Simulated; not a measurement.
# Timings for C2H2BGa: HF and r²SCAN

C2H2BGa has 6 atoms, and is taken here as neutral and with spin multiplicity 1. A run at the r²SCAN-D4/def2-SVP level (84 basis functions) took 1.2 s, on 2 threads of an Arm Neoverse V2. Every run below took under ten seconds.

Neighbour distances include: Ga–C 2.18 to 2.47 Å, C–C 1.32 Å, B–C 1.39 Å, C–H 1.09 Å. Single points, run with an electronic-structure code. Each run used 2 threads of an Arm Neoverse V2.

| Method | Basis | Energy (hartree) | Wall time | Notes |
| --- | --- | --- | --- | --- |
| r²SCAN-D4 | def2-SVP (84 functions) | −2026.61092 | 1.2 s | no search from other starts |
| HF | STO-3G (35 functions) | −2001.00618 | 0.84 s |  |

No cost ratio is given, since the runs differ in settings.

The r²SCAN-D4/def2-SVP run was launched with `dft run input.yaml --threads 2 --pin off --max-ram 4350MiB --events-out events.jsonl --progress --plain --runs-dir runs`.

Times are wall-clock times, each measured once on a host shared with other jobs, which makes it rough. The program was a development build of December 2026, and later builds may differ in speed. Unless noted, its times include a search for a lower state from other starts. Results belong to these settings; their convergence is not shown here.
